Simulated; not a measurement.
# The cost of calculations on Ge5Si3

The system is a periodic cell of composition Ge5Si3. A run at the HSE06 level (64 atoms, 1×1×1 shifted k mesh) finished in 26 s, on one NVIDIA GB200 GPU and 8 threads of an Arm Neoverse V2. Every run below took under a minute.

Cell: 64 atoms, space group P1, edges of 11.151 Å, angles of 90°, 21.66 Å³ per atom. Single point with forces, populations and analysis of states, computed with an electronic-structure code. Settings: plane waves to 420 eV with PAW; a 1×1×1 shifted k mesh; no spin polarisation; symmetry off. HSE06 took 26 s on one NVIDIA GB200 GPU and 8 threads of an Arm Neoverse V2. Result: largest force 0.027 eV/Å.

At one k point in this cell, the results of HSE06 may be off.

Starting cell: 64 atoms, space group P1, edges of 11.167 Å, angles of 90°, 21.76 Å³ per atom. Relaxation of the atoms and part of the cell, computed with an electronic-structure code. Further output: populations. Settings: plane waves to 420 eV with PAW; a 1×1×1 shifted k mesh; no spin polarisation; symmetry off. PBEsol took 4.9 s on one NVIDIA GB200 GPU and 8 threads of an Arm Neoverse V2. Result: relaxed volume 21.66 Å³/atom, gap 0.97 eV.

The HSE06 run was launched with `dft run in.yaml --threads 8 --pin off --max-ram 118750MiB --runs-dir r --events-out ev --progress --plain --backend cuda --devices 0, --max-vram 170GiB`.

Each time is the wall time of a single run on a host shared with other jobs, which makes it rough. Other jobs may have used the GPU too. The times of the program are those of a development build of December 2026. Gaps are read on the k mesh, which can miss the band edges. Results belong to these settings; their convergence is not shown here.
